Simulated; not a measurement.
# What PBE and r²SCAN cost for In2Se

The system is a periodic cell of composition In2Se. A run at the r²SCAN level (24 atoms, 3×3×8 k mesh) finished in 9.9 min, on 1 thread of an Intel Xeon 6975P-C (Granite Rapids).

Cell: 24 atoms, space group Pnnm, edges of 11.612, 15.162 and 4.093 Å, angles of 90°, 30.02 Å³ per atom. Single points with forces, stress, populations and field gradients, computed with an electronic-structure code. Settings: a 3×3×8 k mesh; no spin polarisation. Each one ran with 1 thread of an Intel Xeon 6975P-C (Granite Rapids).

| Method | Basis | Gap (eV) | Pressure (GPa) | Largest force (eV/Å) | Wall time | Notes |
| --- | --- | --- | --- | --- | --- | --- |
| PBE | PAW, 420 eV | none | 0.5 | 0.148 | 2.2 min |  |
| r²SCAN | PAW, 500 eV | none | −0.8 | 0.207 | 9.9 min | also fields on a grid |

No ratio is drawn from the two times, since the runs differ in settings.

The r²SCAN run was launched with `dft run input.yaml --threads 1 --pin off --max-ram 3072MiB --backend cpu --events-out ev --progress --plain --runs-dir out`.

Each time is the wall time of a single run on a host shared with other jobs, which makes it rough. The program was a development build of December 2026, and later builds may differ in speed. The results hold for the settings shown, and need not be converged.
